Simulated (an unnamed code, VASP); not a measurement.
Timings for Ga7AlN8: PBEsol, HSE06 and more

The system is a crystal of composition Ga7AlN8. A run at the HSE06 level (16 atoms, 3×2×2 k mesh) took 22 min in VASP, with 4 MPI ranks on an Intel Xeon 6975P-C (Granite Rapids).

Cell: 16 atoms, space group P3m1, edges of 5.162, 6.343 and 6.343 Å, angles of 120°, 90° and 90°, 11.24 Å³ per atom. Single points with forces, stress and bands on a path, computed with VASP 6.6.1. Settings: plane waves to 520 eV with PAW (Al, Ga_d, N).

Method      k mesh  Gap (eV)  Pressure (GPa)  Largest force (eV/Å)  Wall time  Hardware                                                  Notes
PBEsol+SOC  6×6×4   –         0.1             0.005                 56 min     4 MPI ranks, Intel Xeon Platinum 8488C (Sapphire Rapids)  noncollinear spin; also populations
r²SCAN      6×6×5   2.64      1.1             0.166                 24 min     4 MPI ranks, Intel Xeon Platinum 8488C (Sapphire Rapids)  no spin polarisation
HSE06       3×2×2   3.54      −0.1            0.074                 22 min     4 MPI ranks, Intel Xeon 6975P-C (Granite Rapids)          PRECFOCK = Fast; no spin polarisation

No ratio to PBEsol+SOC is drawn for r²SCAN or HSE06, since the runs differ in hardware or settings. The time of HSE06 includes a first step with PBE, which took 11 s.

Another cell: 16 atoms, space group P3m1, edges of 5.164, 6.346 and 6.346 Å, angles of 120°, 90° and 90°, 11.26 Å³ per atom. Single points with bands on a path, run with the unnamed code. Settings: no spin polarisation. Each run used 4 threads of an Arm Neoverse V2.

Method  Basis        k mesh  Gap (eV)  Pressure (GPa)  Largest force (eV/Å)  Notes
PBEsol  PAW, 420 eV  4×3×3   2.13      0.0             0.003                 also forces and stress
r²SCAN  PAW, 500 eV  6×6×6   2.63      −0.1            0.069                 also forces, stress and fields on a grid
HSE06   PAW, 420 eV  4×3×3   3.47      –               –                     also fields on a grid

No ratio to PBEsol is drawn for r²SCAN or HSE06, since the runs differ in settings. From PBEsol to HSE06 the gap goes from 2.13 to 3.47 eV.

Each step of the HSE06 (VASP) run was launched with:
    mpirun -np 4 vasp_std > vasp.out

Each time is the wall time of a single run on a shared host, where other jobs can slow it. Gaps are read on the k mesh, which can miss the band edges. Results belong to these settings; their convergence is not shown here.
